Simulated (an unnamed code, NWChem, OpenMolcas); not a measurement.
# Timings for C3H5Ga: PBE, CCSD(T) and more

C3H5Ga (SMILES C#[C][GaH][CH3]) has 9 atoms, and is taken here as neutral and with spin multiplicity 1. A run at the CCSD(T)/6-31G* level (84 basis functions) needed 71 s in OpenMolcas, on 1 thread of an AMD EPYC 7R43 (Zen 3).

Neighbour distances: Ga–C 1.93 to 1.96 Å, C–C 1.21 Å, Ga–H 1.56 Å, C–H 1.07 to 1.09 Å. Single points, computed with OpenMolcas 26.06. Settings: 6-31G* (84 functions). Each one ran with 1 thread of an AMD EPYC 7R43 (Zen 3).

| Method | Energy (hartree) | Correlation energy (hartree) | HOMO–LUMO gap (eV) | Dipole (D) | Wall time | Notes |
| --- | --- | --- | --- | --- | --- | --- |
| BLYP | −2041.83055 | – | 3.91 | 0.78 | 47 s | also forces |
| PBE | −2041.36404 | – | 4.01 | 0.77 | 47 s | also forces |
| M06-L | −2041.75003 | – | 4.46 | 0.68 | 57 s | also forces |
| r²SCAN | −2041.72866 | – | 4.49 | 0.72 | 57 s | also forces |
| HF | −2039.41052 | – | 11.57 | 0.55 | 15 s | also forces |
| B3LYP | −2041.87688 | – | 5.51 | 0.72 | 49 s | also forces |
| M06-2X | −2041.75836 | – | 7.75 | 0.63 | 55 s | also forces |
| PBE0 | −2041.42007 | – | 6.03 | 0.70 | 50 s | also forces |
| B2PLYP | −2041.31940 | – | – | – | 31 s | 12 frozen orbitals |
| MP2 | −2040.02363 | −0.61312 | – | – | 11 s | 12 frozen orbitals |
| CCSD(T) | −2040.06096 | −0.65044 | – | – | 71 s | 12 frozen orbitals |

On like hardware and at like settings, r²SCAN took about 1.2 times as long as PBE, and PBE0 about 1.1 times. No ratio to PBE is drawn for B2PLYP, MP2 or CCSD(T), since the runs differ in settings. MP2 gives 94 % of the correlation energy of CCSD(T).

The geometry is the same as above. Single points, computed with NWChem 7.3.0. Settings: 6-31G* (84 functions). Each one ran with 1 thread of an Intel Xeon 6975P-C (Granite Rapids).

| Method | Energy (hartree) | Correlation energy (hartree) | HOMO–LUMO gap (eV) | Dipole (D) | Notes |
| --- | --- | --- | --- | --- | --- |
| PBE | −2041.36404 | – | – | – | also forces |
| HF | −2039.41052 | – | 11.57 | 0.55 | also forces |
| B3LYP | −2041.87688 | – | 5.51 | 0.72 | also forces |
| MP2 | −2040.02363 | −0.61312 | – | – | 12 frozen orbitals; also forces |
| CCSD(T) | −2040.06096 | −0.65044 | – | – | 12 frozen orbitals |

On like hardware and at like settings, B3LYP took about as long as PBE. No ratio to PBE is drawn for MP2 or CCSD(T), since the runs differ in settings. MP2 gives 94 % of the correlation energy of CCSD(T).

Another geometry was used too. Neighbour distances: Ga–C 1.92 to 1.96 Å, C–C 1.23 Å, Ga–H 1.56 Å, C–H 1.08 to 1.10 Å. Single points, run with the unnamed code. Settings: def2-SVP (99 functions). Each run used 1 thread of an Arm Neoverse V1.

| Method | Energy (hartree) | Correlation energy (hartree) | Notes |
| --- | --- | --- | --- |
| PBE | −2041.31502 | – |  |
| HF | −2039.36462 | – |  |
| B3LYP | −2041.82759 | – |  |
| MP2 | −2039.97437 | −0.60975 | 12 frozen orbitals |

The CCSD(T)/6-31G* (OpenMolcas) run was launched with `pymolcas job.input > job.log`.

Each time is the wall time of a single run on a shared host, where other jobs can slow it. The unnamed code was a development build of December 2026. Results belong to these settings; their convergence is not shown here.
